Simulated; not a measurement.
# What PBE and PBE0 cost for C5H12O2Sn

C5H12O2Sn has 20 atoms, and is taken here with a charge of +1 and with spin multiplicity 2. A run at the PBE0-D4/def2-TZVP level (339 basis functions) needed 39 s, on 4 threads of an Intel Xeon at 2.5 GHz, building on an earlier run. Every run below took under a minute.

Neighbour distances include: Sn–O 2.16 to 2.20 Å, Sn–C 2.13 to 2.57 Å, C–O 1.27 to 1.29 Å, C–C 1.48 Å. Single points, computed with an electronic-structure code. Settings: def2-TZVP (339 functions); unrestricted; no search from other starts; core potential; started from an earlier run. Each run used 4 threads of an Intel Xeon at 2.5 GHz.

| Method | Energy (hartree) | Wall time |
| --- | --- | --- |
| PBE-D4 | −561.97869 | 16 s |
| PBE0-D4 | −562.00990 | 39 s |

No ratio is drawn from the two times, because of a start from an earlier run.

The PBE0-D4 run was launched with `dft run in.yaml --threads 4 --pin off --events-out ev --progress --plain --max-ram 4787MiB`.

Times are wall-clock times, each measured once on a host shared with other jobs, which makes it rough. The program was a development build of December 2026, and later builds may differ in speed. The results hold for the settings shown, and need not be converged.
